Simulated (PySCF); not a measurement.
# C5H13PSi: results and run times by method

C5H13PSi (SMILES C[SiH]1CCPCC1) has 20 atoms, and is taken here as neutral and with spin multiplicity 1. An NMR calculation at the B3LYP/IGLO-II level (258 basis functions) needed 62 s in PySCF, on 1 thread of an Intel Xeon Platinum 8488C (Sapphire Rapids).

Neighbour distances include: C–P 1.86 Å, Si–C 1.90 to 1.91 Å, C–C 1.53 Å, P–H 1.41 Å. NMR calculations with field gradients, run with PySCF 2.14.0 (with in-house routines). Settings: density fitting. Hardware for each run: 1 thread of an Intel Xeon Platinum 8488C (Sapphire Rapids).

| Method | Basis | Mean C shielding (ppm) | Mean H shielding (ppm) | HOMO–LUMO gap (eV) | Wall time |
| --- | --- | --- | --- | --- | --- |
| B3LYP | IGLO-II (258 functions) | 170.3 | 30.61 | 7.00 | 62 s |
| PBE0 | pcSseg-1 (198 functions) | 174.8 | 30.17 | 7.47 | 62 s |

No cost ratio is given, since the runs differ in settings.

Each time is the wall time of a single run on a host shared with other jobs, which makes it rough. Results belong to these settings; their convergence is not shown here.
